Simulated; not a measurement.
# How long does PBE0 take for C10H20OS?

C10H20OS has 32 atoms, and is taken here with a charge of −1 and with spin multiplicity 2. A run at the PBE0-D4/def2-SVP level (272 basis functions) needed 18 s, on 4 threads of an Arm Neoverse V2.

Neighbour distances: C–S 1.79 to 1.83 Å, C–O 1.21 Å, C–C 1.51 to 1.53 Å, C–H 1.10 to 1.11 Å. Single points, run with an electronic-structure code. Settings: def2-SVP (272 functions); unrestricted; no search from other starts. Hardware for each run: 4 threads of an Arm Neoverse V2.
- PBE-D4 (started from an earlier run): 9.5 s; energy −865.25183 hartree
- HF (started from an earlier run): 8.0 s; energy −862.18057 hartree
- PBE0-D4: 18 s; energy −865.34871 hartree

No ratio to PBE-D4 is drawn for PBE0-D4, since the runs differ in settings. The highest filled level lies above zero in at least one run, where the extra charge is then held only by the finite basis.

The PBE0-D4 run was launched with `dft run in.yaml --threads 4 --pin off --events-out ev --progress --plain --max-ram 6963MiB`.

Times are wall-clock times, each measured once on a host shared with other jobs, which makes it rough. The times of the program are those of a development build of December 2026. Results belong to these settings; their convergence is not shown here.
